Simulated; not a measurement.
# The cost of calculations on CH6SeSi

CH6SeSi has 9 atoms, and is taken here with a charge of +1 and with spin multiplicity 2. A run at the ωB97M-V/ANO-RCC-VTZP level (191 basis functions) finished in 60 s, on 2 threads of an Arm Neoverse V1. Every run below took under five minutes.

Neighbour distances include: C–Se 1.96 Å, Si–C 1.87 Å, Se–H 1.47 Å, Si–H 1.48 to 1.49 Å. Single point, run with an electronic-structure code. Settings: STO-3G (38 functions); unrestricted; density fitting. B2PLYP (15 frozen orbitals) took 1.2 s on 2 threads of an Arm Neoverse V1. Result: energy −2701.44586 hartree.

Another geometry was used too. Neighbour distances include: C–Se 2.17 Å, Si–C 1.63 Å, Se–H 1.52 Å, Si–H 1.42 to 1.59 Å. The geometry need not be a minimum. Single point with forces, run with an electronic-structure code. Settings: ANO-RCC-VTZP (191 functions); unrestricted. ωB97M-V took 60 s on 2 threads of an Arm Neoverse V1. Result: energy −2761.07457 hartree.

The ωB97M-V/ANO-RCC-VTZP run was launched with `dft run in.yaml --threads 2 --pin off --events-out ev --progress --plain --max-ram 4352MiB`.

Each time is the wall time of a single run on a host shared with other jobs, which makes it rough. The program was a development build of December 2026, and later builds may differ in speed. Unless noted, its times include a search for a lower state from other starts. The results hold for the settings shown, and need not be converged.
